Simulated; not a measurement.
# How long does r²SCAN take for C5H11?

C5H11 (SMILES [CH2+]CCCC) has 16 atoms, and is taken here with a charge of +1 and with spin multiplicity 1. A run at the r²SCAN-D4/def2-SVP level (125 basis functions) took 2.4 s, on 2 threads of an Arm Neoverse V1. Every run below took under ten seconds.

Neighbour distances: C–C 1.39 to 1.54 Å, C–H 1.08 to 1.15 Å. Single points, computed with an electronic-structure code. Each run used 2 threads of an Arm Neoverse V1.
- r²SCAN-D4 (def2-SVP, 125 functions; no search from other starts): 2.4 s; energy −196.52979 hartree
- HF (STO-3G, 36 functions): 0.20 s; energy −193.13954 hartree

No cost ratio is given, since the runs differ in settings.

The r²SCAN-D4/def2-SVP run was launched with `dft run input.yaml --threads 2 --pin off --max-ram 4350MiB --events-out events.jsonl --progress --plain --runs-dir runs`.

Times are wall-clock times, each measured once on a host shared with other jobs, which makes it rough. The times of the program are those of a development build of December 2026. Unless noted, its times include a search for a lower state from other starts. Results belong to these settings; their convergence is not shown here.
